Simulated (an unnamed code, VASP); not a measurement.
# Ag2CdSiTe4: results and run times by method

The system is a crystal of composition Ag2CdSiTe4. A run at the r²SCAN level (8 atoms, 6×6×6 k mesh) took 98 s in the unnamed code, on 2 threads of an Arm Neoverse V1.

Cell: 8 atoms, space group I-4, edges of 7.657 Å, angles of 130.6°, 130.6° and 72.5°, 31.63 Å³ per atom. Single points with forces, stress and bands on a path, computed with the unnamed code. Settings: a 6×6×6 k mesh; no spin polarisation. Hardware for each run: 2 threads of an Arm Neoverse V1.

| Method | Basis | Gap (eV) | Pressure (GPa) | Largest force (eV/Å) | Wall time |
| --- | --- | --- | --- | --- | --- |
| PBE | PAW, 420 eV | 0.60 | 1.1 | 0.122 | 52 s |
| r²SCAN | PAW, 500 eV | 1.01 | 0.0 | 0.002 | 98 s |

No ratio is drawn from the two times, since the runs differ in settings.

Starting cell: 8 atoms, space group I-4, edges of 7.593 Å, angles of 131°, 131° and 71.9°, 30.51 Å³ per atom. Relaxation of cell and atoms, run with VASP 6.6.1. Settings: plane waves to 550 eV with PAW (Ag, Cd, Si, Te); a 6×6×6 k mesh; no spin polarisation; r²SCAN+rVV10. Result: relaxed volume 31.09 Å³/atom, gap 1.00 eV.

The r²SCAN run was launched with `dft run input.yaml --threads 2 --pin off --max-ram 3686MiB --backend cpu --events-out ev --progress --plain --runs-dir out`.

Times are wall-clock times, each measured once on a host shared with other jobs, which makes it rough. The unnamed code was a development build of December 2026, and later builds may differ in speed. Gaps are read on the k mesh, which can miss the band edges. Results belong to these settings; their convergence is not shown here.
